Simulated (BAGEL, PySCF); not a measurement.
# How long does MP2 take for CH6GeN?

CH6GeN has 9 atoms, and is taken here with a charge of −1 and with spin multiplicity 1. A run at the MP2/aug-cc-pVDZ level (136 basis functions) took 43 s in PySCF, on 1 thread of an Arm Neoverse V1.

Neighbour distances: Ge–C 2.07 Å, Ge–H 1.72 to 1.74 Å, N–H 1.02 Å, C–H 1.10 Å. No bond of normal length joins NH2 and CH4Ge, which come within 2.64 Å. The geometry need not be a minimum. Single points, run with BAGEL 1.2.2. Settings: 6-31G* (72 functions); density fitting with qzvpp-jkfit. Each run used 1 thread of an Arm Neoverse V2.

| Method | Energy (hartree) | HOMO–LUMO gap (eV) | Wall time |
| --- | --- | --- | --- |
| HF | −2170.65563 | 8.85 | 1.8 s |
| B3LYP | −2173.07047 | 2.39 | 12 s |
| PBE0 | −2172.62679 | 2.70 | 11 s |

No ratio to HF is drawn for B3LYP or PBE0, because of a very short run.

Another geometry was used too. Neighbour distances include: Ge–C 2.07 Å, C–N 1.47 Å, Ge–H 1.72 to 1.74 Å, N–H 1.02 Å. Single point, run with PySCF 2.14.0. Settings: aug-cc-pVDZ (136 functions). MP2 (11 frozen orbitals) took 43 s on 1 thread of an Arm Neoverse V1. Result: energy −2171.59249 hartree, correlation energy −0.48192 hartree.

The MP2/aug-cc-pVDZ run was launched with `OMP_NUM_THREADS=1 python run.py`.

Times are wall-clock times, each measured once on a shared host, where other jobs can slow it. The results hold for the settings shown, and need not be converged.
